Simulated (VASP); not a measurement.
# Ta2SeS3 at 3 levels of theory: results, times and hardware

The system is a sheet of composition Ta2SeS3. A run at the r²SCAN level (6 atoms, 12×12×1 k mesh) finished in 20 min in VASP, with 1 MPI rank on an Intel Xeon.

Cell: 6 atoms, edges of 3.365, 3.365 and 42.020 Å, angles of 90°, 90° and 120°. Single points with forces and stress, run with VASP 6.6.1. Settings: a 12×12×1 k mesh; no spin polarisation.

| Method | Basis | Gap (eV) | Largest force (eV/Å) | Wall time | Hardware |
| --- | --- | --- | --- | --- | --- |
| PBE-D3(BJ) | PAW (S, Se, Ta_pv), 400 eV | none | 0.032 | 5.9 min | 1 MPI rank, AMD EPYC (Zen 5) |
| PBEsol-D3(BJ) | PAW (S, Se, Ta_pv), 400 eV | none | 0.288 | 6.4 min | 1 MPI rank, AMD EPYC (Zen 5) |
| r²SCAN | PAW (S, Se, Ta_pv), 440 eV | none | 0.288 | 20 min | 1 MPI rank, Intel Xeon |

No ratio to PBE-D3(BJ) is drawn for r²SCAN, since the runs differ in hardware and settings. The time of r²SCAN includes a first step with PBE, which took 5.2 min.

Each step of the r²SCAN run was launched with `mpirun -np 1 vasp_std > vasp.out`.

Each time is the wall time of a single run on a shared host, where other jobs can slow it. Results belong to these settings; their convergence is not shown here.
